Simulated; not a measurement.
Timings for SnH3OCl: PBE, CCSD(T) and more

SnH3OCl (SMILES [OH][SnH2][Cl]) has 6 atoms, and is taken here as neutral and with spin multiplicity 3, which need not be its ground state. A run at the CCSD(T)/def2-SVPD level (106 basis functions) took 5.2 min, on 1 thread of an Arm Neoverse V1. Every run below took under ten minutes.

Neighbour distances: Sn–Cl 2.33 Å, Sn–O 1.95 Å, Sn–H 1.69 to 1.70 Å, O–H 0.96 Å. Single points, computed with an electronic-structure code. Settings: def2-SVPD (106 functions); unrestricted; core potential. Each run used 1 thread of an Arm Neoverse V1.

Method   Energy (hartree)  Correlation energy (hartree)  Wall time  Notes
PBE      −750.90258        –                             24 s
SVWN5    −748.80561        –                             13 s
r²SCAN   −751.17986        –                             58 s
HF       −749.09603        –                             44 s
B3LYP    −751.25123        –                             41 s
PBE0     −750.92799        –                             55 s
ωB97M-V  −751.03911        –                             5.2 min
MP2      −749.52575        −0.42972                      39 s       10 frozen orbitals
CCSD(T)  −749.58394        −0.48791                      5.2 min    10 frozen orbitals

No ratio to PBE is drawn for the higher levels, because of different settings or searches for a lower state. MP2 gives 88 % of the correlation energy of CCSD(T).

The CCSD(T) run was launched with:
    dft run input.yaml --threads 1 --pin off --max-ram 2610MiB --events-out events.jsonl --progress --plain --runs-dir runs

Each time is the wall time of a single run on a shared host, where other jobs can slow it. The times of the program are those of a development build of December 2026. Unless noted, its times include a search for a lower state from other starts. The results hold for the settings shown, and need not be converged.
